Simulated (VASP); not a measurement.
V4P4O19: results and run times by method

The system is a supercell of composition V4P4O19 with a charge of +2 per cell. A run at the HSE06 level (27 atoms, 1×1×1 shifted k mesh) needed 3.8 min in VASP, on one NVIDIA H100 GPU and 1 MPI rank on an Intel Xeon Platinum 8481C (Sapphire Rapids). Every run below took under five minutes.

Cell: 27 atoms, edges of 7.231, 7.011 and 7.268 Å, angles of 90°, 116.4° and 90°, 12.22 Å³ per atom. Single point with forces, stress and fields on a grid, computed with VASP 6.6.1. Settings: plane waves to 520 eV with PAW (O, P, V_sv); a 1×1×1 shifted k mesh; no spin polarisation. HSE06 (PRECFOCK = Fast) took 3.8 min on one NVIDIA H100 GPU and 1 MPI rank on an Intel Xeon Platinum 8481C (Sapphire Rapids). Result: largest force 1.245 eV/Å.

The forces show that the atoms are well away from equilibrium. The time of HSE06 includes a first step with PBE, which took 33 s.

Cell: 27 atoms, edges of 7.231, 7.011 and 7.268 Å, angles of 90°, 116.4° and 90°, 12.22 Å³ per atom. Its atoms' positions may differ from those above. Single point with forces and stress, computed with VASP 6.6.1. Settings: plane waves to 520 eV with PAW (O, P, V_sv); a 1×1×1 k mesh; no spin polarisation. PBEsol took 1.7 min with 1 MPI rank on an Intel Xeon Platinum 8488C (Sapphire Rapids). Result: largest force 0.588 eV/Å.

The forces show that the atoms are well away from equilibrium.

Each step of the HSE06 run was launched with:
    mpirun -np 1 vasp_std > vasp.out

Times are wall-clock times, each measured once on a host shared with other jobs, which makes it rough. Other jobs may have used the GPU too. The 1×1×1 mesh is coarse, and a denser one would cost more. The results hold for the settings shown, and need not be converged.
